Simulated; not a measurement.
# The cost of calculations on Y8Hf6O12

The system is an interface cell of composition Y8Hf6O12. A relaxation of the atoms at the r²SCAN+rVV10 level (26 atoms, 12×6×1 k mesh) needed 1.9 min, on one NVIDIA H100 GPU and 2 threads of an AMD EPYC 7R13 (Zen 3). Every run below took under five minutes.

Starting cell: 26 atoms, edges of 3.574, 6.278 and 30.742 Å, angles of 90°. Relaxation of the atoms, run with an electronic-structure code. Settings: plane waves to 500 eV with PAW (an earlier set); a 12×6×1 k mesh; no spin polarisation. r²SCAN+rVV10 took 1.9 min on one NVIDIA H100 GPU and 2 threads of an AMD EPYC 7R13 (Zen 3). Result: no gap.

Another structure of this composition, at the start: 26 atoms, edges of 3.571, 6.272 and 30.585 Å, angles of 90°. Relaxation of the atoms, run with an electronic-structure code. Settings: plane waves to 420 eV with PAW (an earlier set); a 10×6×1 k mesh; no spin polarisation. PBEsol took 50 s on one NVIDIA H100 GPU and 2 threads of an AMD EPYC 7R13 (Zen 3). Result: no gap.

Each time is the wall time of a single run on a host shared with other jobs, which makes it rough. Other jobs may have used the GPU too. The program was a development build of December 2026, and later builds may differ in speed. The results hold for the settings shown, and need not be converged.
